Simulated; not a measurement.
# C4H9FOSi2: results and run times by method

C4H9FOSi2 (SMILES C=CC1(F)C[SiH2]O[SiH2]1) has 17 atoms, and is taken here as neutral and with spin multiplicity 1. A run at the CCSD(T)/def2-SVP level (165 basis functions) finished in 81 s, on 2 threads of an Intel Xeon at 2.7 GHz. Every run below took under five minutes.

Neighbour distances include: Si–O 1.68 to 1.69 Å, Si–C 1.91 to 1.95 Å, C–F 1.40 Å, C–C 1.34 to 1.55 Å. Single points, run with an electronic-structure code. Each run used 2 threads of an Intel Xeon at 2.7 GHz.
- MP2 (def2-TZVPP, 396 functions; 16 frozen orbitals): 26 s; energy −910.47783 hartree, correlation energy −1.37698 hartree
- CCSD(T) (def2-SVP, 165 functions; 16 frozen orbitals): 81 s; energy −909.69994 hartree, correlation energy −1.20466 hartree

No cost ratio is given, since the runs differ in settings.

Another geometry was used too. Neighbour distances include: Si–O 1.63 to 1.65 Å, Si–C 1.91 to 1.95 Å, C–F 1.41 Å, C–C 1.32 to 1.53 Å. Single point, computed with an electronic-structure code. Settings: def2-SVP (165 functions); no search from other starts. r²SCAN-D4 took 4.8 s on 2 threads of an Intel Xeon at 2.7 GHz. Result: energy −911.27386 hartree.

The CCSD(T)/def2-SVP run was launched with `dft run input.yaml --threads 2 --pin off --max-ram 5220MiB --events-out events.jsonl --progress --plain --runs-dir runs`.

Times are wall-clock times, each measured once on a host shared with other jobs, which makes it rough. The program was a development build of December 2026, and later builds may differ in speed. Unless noted, its times include a search for a lower state from other starts. Results belong to these settings; their convergence is not shown here.
